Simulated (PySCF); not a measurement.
# C9H6OS2: results and run times by method

C9H6OS2 (SMILES C#Cc1csc2cc(OC)sc12) has 18 atoms, and is taken here as neutral and with spin multiplicity 1. An NMR calculation at the mPW1PW91/pcSseg-1 level (248 basis functions) finished in 56 s in PySCF, on 1 thread of an Arm Neoverse V2. Every run below took under a minute.

Neighbour distances: C–S 1.73 to 1.76 Å, C–O 1.34 to 1.41 Å, C–C 1.20 to 1.42 Å, C–H 1.05 to 1.10 Å. NMR calculations, computed with PySCF 2.14.0 (with in-house routines). Settings: density fitting. Hardware for each run: 1 thread of an Arm Neoverse V2.
- PBE (def2-SVP, 206 functions): 49 s; mean C shielding 85.4 ppm, mean H shielding 27.20 ppm, HOMO–LUMO gap 3.26 eV
- mPW1PW91 (pcSseg-1, 248 functions; continuum solvent, tetrahydrofuran): 56 s; mean C shielding 69.8 ppm, mean H shielding 26.71 ppm, HOMO–LUMO gap 4.92 eV

No ratio is drawn from the two times, since the runs differ in settings.

Each time is the wall time of a single run on a host shared with other jobs, which makes it rough. The results hold for the settings shown, and need not be converged.
